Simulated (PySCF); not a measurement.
# How long does PBE0 take for C7H8FNO?

C7H8FNO (SMILES CC1=C(C#N)COC1CF) has 18 atoms, and is taken here as neutral and with spin multiplicity 1. An NMR calculation at the PBE0/pcSseg-1 level (210 basis functions) took 26 s in PySCF, on 1 thread of an Intel Xeon 6975P-C (Granite Rapids). Every run below took under a minute.

Neighbour distances include: C–F 1.37 Å, C–O 1.42 Å, C–N 1.15 Å, C–C 1.34 to 1.54 Å. NMR calculation, run with PySCF 2.14.0 (with in-house routines). Settings: pcSseg-1 (210 functions); density fitting. CAM-B3LYP took 43 s on 1 thread of an Intel Xeon Platinum 8581C (Emerald Rapids). Result: mean C shielding 86.5 ppm, mean H shielding 27.91 ppm, HOMO–LUMO gap 8.51 eV.

Neighbour distances include: C–F 1.37 Å, C–O 1.42 Å, C–N 1.15 Å, C–C 1.34 to 1.54 Å. NMR calculation with field gradients, run with PySCF 2.14.0 (with in-house routines). Settings: pcSseg-1 (210 functions); density fitting. PBE0 took 26 s on 1 thread of an Intel Xeon 6975P-C (Granite Rapids). Result: mean C shielding 89.7 ppm, mean H shielding 27.82 ppm, HOMO–LUMO gap 6.07 eV.

Times are wall-clock times, each measured once on a shared host, where other jobs can slow it. The results hold for the settings shown, and need not be converged.
